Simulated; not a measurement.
# C3H5AlO4 at 2 levels of theory: results, times and hardware

C3H5AlO4 has 13 atoms, and is taken here as neutral and with spin multiplicity 1. A run at the r²SCAN-D4/def2-SVP level (141 basis functions) took 3.3 s, on 2 threads of an Arm Neoverse V1. Every run below took under ten seconds.

Neighbour distances include: Al–O 1.62 to 2.06 Å, Al–C 2.28 Å, C–O 1.33 to 1.47 Å, C–C 1.33 to 1.50 Å. Single points, computed with an electronic-structure code. Each run used 2 threads of an Arm Neoverse V1.
- r²SCAN-D4 (def2-SVP, 141 functions; no search from other starts): 3.3 s; energy −660.15984 hartree, HOMO–LUMO gap 5.07 eV
- HF (STO-3G, 49 functions): 0.32 s; energy −649.61325 hartree

No ratio is drawn from the two times, since the runs differ in settings.

The r²SCAN-D4/def2-SVP run was launched with `dft run input.yaml --threads 2 --pin off --max-ram 6090MiB --events-out events.jsonl --progress --plain --runs-dir runs`.

Times are wall-clock times, each measured once on a shared host, where other jobs can slow it. The times of the program are those of a development build of December 2026. Unless noted, its times include a search for a lower state from other starts. Results belong to these settings; their convergence is not shown here.
